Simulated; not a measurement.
# The cost of calculations on TiCrH4

The system is a crystal of composition TiCrH4. A run at the r²SCAN level (6 atoms, 12×12×10 k mesh) took 9.3 s, on 1 thread of an Intel Xeon 6975P-C (Granite Rapids).

Cell: 6 atoms, space group P-6m2, edges of 3.834, 3.834 and 3.264 Å, angles of 90°, 90° and 120°, 6.92 Å³ per atom. Single points with forces and stress, run with an electronic-structure code. Settings: a 12×12×10 k mesh; no spin polarisation. Each one ran with 1 thread of an Intel Xeon 6975P-C (Granite Rapids).

| Method | Basis | Gap (eV) | Pressure (GPa) | Largest force (eV/Å) | Wall time | Notes |
| --- | --- | --- | --- | --- | --- | --- |
| PBE | PAW, 420 eV | none | 0.0 | 0.000 | 48 s | also bands on a path, DOS, Bader charges, populations and fields on a grid |
| r²SCAN | PAW, 500 eV | none | −2.3 | 0.104 | 9.3 s |  |

No cost ratio is given, since the runs differ in settings.

The r²SCAN run was launched with `dft run input.yaml --threads 1 --pin off --max-ram 2560MiB --backend cpu --events-out ev --progress --plain --runs-dir out`.

Each time is the wall time of a single run on a shared host, where other jobs can slow it. The program was a development build of December 2026, and later builds may differ in speed. Results belong to these settings; their convergence is not shown here.
